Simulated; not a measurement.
# What PBE and r²SCAN cost for LiAlPHO5

The system is a periodic cell of composition LiAlPHO5. A run at the r²SCAN level (18 atoms, 5×5×4 k mesh) took 72 s, on 1 thread of an Intel Xeon Platinum 8375C (Ice Lake). Every run below took under five minutes.

Cell: 18 atoms, space group P-1, edges of 5.093, 5.262 and 7.113 Å, angles of 106.7°, 109.2° and 97.9°, 9.25 Å³ per atom. Single points with forces, stress, populations and field gradients, run with an electronic-structure code. Settings: a 5×5×4 k mesh; no spin polarisation. Each run used 1 thread of an Intel Xeon Platinum 8375C (Ice Lake).
- PBE (plane waves to 420 eV with PAW): 40 s; gap 5.77 eV, pressure 0.3 GPa, largest force 0.252 eV/Å
- r²SCAN (plane waves to 500 eV with PAW; also fields on a grid): 72 s; gap 6.47 eV, pressure −5.9 GPa, largest force 0.679 eV/Å

No ratio is drawn from the two times, since the runs differ in settings.

The r²SCAN run was launched with `dft run input.yaml --threads 1 --pin off --max-ram 2560MiB --backend cpu --events-out ev --progress --plain --runs-dir out`.

Times are wall-clock times, each measured once on a shared host, where other jobs can slow it. The program was a development build of December 2026, and later builds may differ in speed. Gaps are read on the k mesh, which can miss the band edges. The results hold for the settings shown, and need not be converged.
